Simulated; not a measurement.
# What PBE and r²SCAN cost for CuO2

The system is a crystal of composition CuO2. A run at the r²SCAN level (3 atoms, 18×18×10 k mesh) needed 22 s, on 1 thread of an Intel Xeon Platinum 8488C (Sapphire Rapids). Every run below took under a minute.

Cell: 3 atoms, space group P-3m1, edges of 2.943, 2.943 and 4.821 Å, angles of 90°, 90° and 120°, 12.05 Å³ per atom. Single points with forces and stress, computed with an electronic-structure code. Settings: an 18×18×10 k mesh; no spin polarisation. Each one ran with 1 thread of an Intel Xeon Platinum 8488C (Sapphire Rapids).

| Method | Basis | Gap (eV) | Pressure (GPa) | Largest force (eV/Å) | Wall time | Notes |
| --- | --- | --- | --- | --- | --- | --- |
| PBE | PAW, 420 eV | none | −0.6 | 0.046 | 17 s | also fields on a grid |
| r²SCAN | PAW, 500 eV | none | −7.2 | 0.427 | 22 s |  |

No cost ratio is given, since the runs differ in settings.

The r²SCAN run was launched with `dft run input.yaml --threads 1 --pin off --max-ram 2560MiB --backend cpu --events-out ev --progress --plain --runs-dir out`.

Times are wall-clock times, each measured once on a host shared with other jobs, which makes it rough. The program was a development build of December 2026, and later builds may differ in speed. The results hold for the settings shown, and need not be converged.
